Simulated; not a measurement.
# The cost of calculations on CH2Ge2O

CH2Ge2O (SMILES [CH2]1[O][Ge]#[Ge]1) has 6 atoms, and is taken here as neutral and with spin multiplicity 3, which need not be its ground state. A run at the r²SCAN-D4/def2-SVP level (102 basis functions) finished in 15 s, on 1 thread of an AMD EPYC (Zen 3).

Neighbour distances include: Ge–Ge 2.52 Å, Ge–O 1.79 Å, Ge–C 2.04 Å, C–O 1.43 Å. Single points, run with an electronic-structure code. Settings: unrestricted. Hardware for each run: 1 thread of an AMD EPYC (Zen 3).

| Method | Basis | Energy (hartree) | Wall time | Notes |
| --- | --- | --- | --- | --- |
| r²SCAN-D4 | def2-SVP (102 functions) | −4267.80951 | 15 s | no search from other starts |
| HF | STO-3G (48 functions) | −4215.83878 | 6.9 s |  |

No cost ratio is given, since the runs differ in settings.

The r²SCAN-D4/def2-SVP run was launched with `dft run input.yaml --threads 1 --pin off --max-ram 2610MiB --events-out events.jsonl --progress --plain --runs-dir runs`.

Times are wall-clock times, each measured once on a shared host, where other jobs can slow it. The times of the program are those of a development build of December 2026. Unless noted, its times include a search for a lower state from other starts. Results belong to these settings; their convergence is not shown here.
